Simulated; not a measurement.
# The cost of calculations on C2H4CuFSi

C2H4CuFSi has 9 atoms, and is taken here as neutral and with spin multiplicity 1. A run at the r²SCAN-D4/def2-SVP level (111 basis functions) took 2.1 s, on 2 threads of an Intel Xeon 6975P-C (Granite Rapids). Every run below took under ten seconds.

Neighbour distances include: Cu–Si 2.28 Å, C–C 1.20 Å, Cu–H 1.56 Å, F–H 0.96 Å. No bond of normal length joins C2H2, CuSiH and HF, which come within 1.94 Å. Single points, run with an electronic-structure code. Each run used 2 threads of an Intel Xeon 6975P-C (Granite Rapids).

| Method | Basis | Energy (hartree) | HOMO–LUMO gap (eV) | Wall time | Notes |
| --- | --- | --- | --- | --- | --- |
| r²SCAN-D4 | def2-SVP (111 functions) | −2107.66129 | 0.58 | 2.1 s | no search from other starts |
| HF | STO-3G (46 functions) | −2080.83524 | – | 1.8 s |  |

No cost ratio is given, since the runs differ in settings.

The r²SCAN-D4/def2-SVP run was launched with `dft run input.yaml --threads 2 --pin off --max-ram 4350MiB --events-out events.jsonl --progress --plain --runs-dir runs`.

Each time is the wall time of a single run on a host shared with other jobs, which makes it rough. The times of the program are those of a development build of December 2026. Unless noted, its times include a search for a lower state from other starts. Results belong to these settings; their convergence is not shown here.
